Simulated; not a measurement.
# C6H6OSi: results and run times by method

C6H6OSi (SMILES C#Cc1ccoc1[SiH3]) has 14 atoms, and is taken here as neutral and with spin multiplicity 1. A run at the CCSD(T)/def2-SVP level (146 basis functions) needed 2.4 min, on 2 threads of an AMD EPYC (Zen 3).

Neighbour distances include: Si–C 1.88 Å, C–O 1.35 to 1.37 Å, C–C 1.21 to 1.44 Å, Si–H 1.49 Å. Single points, run with an electronic-structure code. Each run used 2 threads of an AMD EPYC (Zen 3).
- MP2 (def2-TZVPP, 343 functions; 12 frozen orbitals): 53 s; energy −595.80509 hartree, correlation energy −1.28214 hartree
- CCSD(T) (def2-SVP, 146 functions; 12 frozen orbitals): 2.4 min; energy −595.21928 hartree, correlation energy −1.14317 hartree

No cost ratio is given, since the runs differ in settings.

Another geometry was used too. Neighbour distances include: Si–C 1.87 Å, C–O 1.34 to 1.35 Å, C–C 1.20 to 1.42 Å, Si–H 1.46 Å. Single point, computed with an electronic-structure code. Settings: def2-SVP (146 functions); no search from other starts. r²SCAN-D4 took 11 s on 2 threads of an AMD EPYC (Zen 3). Result: energy −596.34579 hartree, HOMO–LUMO gap 4.34 eV.

The CCSD(T)/def2-SVP run was launched with `dft run input.yaml --threads 2 --pin off --max-ram 5220MiB --events-out events.jsonl --progress --plain --runs-dir runs`.

Times are wall-clock times, each measured once on a host shared with other jobs, which makes it rough. The program was a development build of December 2026, and later builds may differ in speed. Unless noted, its times include a search for a lower state from other starts. The results hold for the settings shown, and need not be converged.
